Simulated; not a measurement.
# SnSiH5: results and run times by method

SnSiH5 has 7 atoms, and is taken here as neutral and with spin multiplicity 2. A run at the MP2/def2-TZVP level (117 basis functions) took 2.0 s, on 1 thread of an Intel Xeon 6975P-C (Granite Rapids). Every run below took under a minute.

Neighbour distances: Sn–Si 2.59 Å, Sn–H 1.72 to 1.73 Å, Si–H 1.50 Å. Single points, computed with an electronic-structure code. Settings: def2-TZVP (117 functions); unrestricted; core potential. Each run used 1 thread of an Intel Xeon 6975P-C (Granite Rapids).

| Method | Energy (hartree) | Correlation energy (hartree) | Wall time | Notes |
| --- | --- | --- | --- | --- |
| PBE | −506.56849 | – | 1.8 s |  |
| HF | −505.14479 | – | 1.3 s |  |
| B3LYP | −506.83548 | – | 2.9 s |  |
| ωB97M-V | −506.63935 | – | 9.9 s |  |
| MP2 | −505.57193 | −0.42713 | 2.0 s | 9 frozen orbitals |

No ratio to PBE is drawn for B3LYP, ωB97M-V or MP2, since the runs differ in settings.

The MP2 run was launched with `dft run run.yaml --threads 1 --pin off --max-ram 3480MiB --events-out events.jsonl --progress --plain --runs-dir runs`.

Times are wall-clock times, each measured once on a host shared with other jobs, which makes it rough. The times of the program are those of a development build of December 2026. Unless noted, its times include a search for a lower state from other starts. Results belong to these settings; their convergence is not shown here.
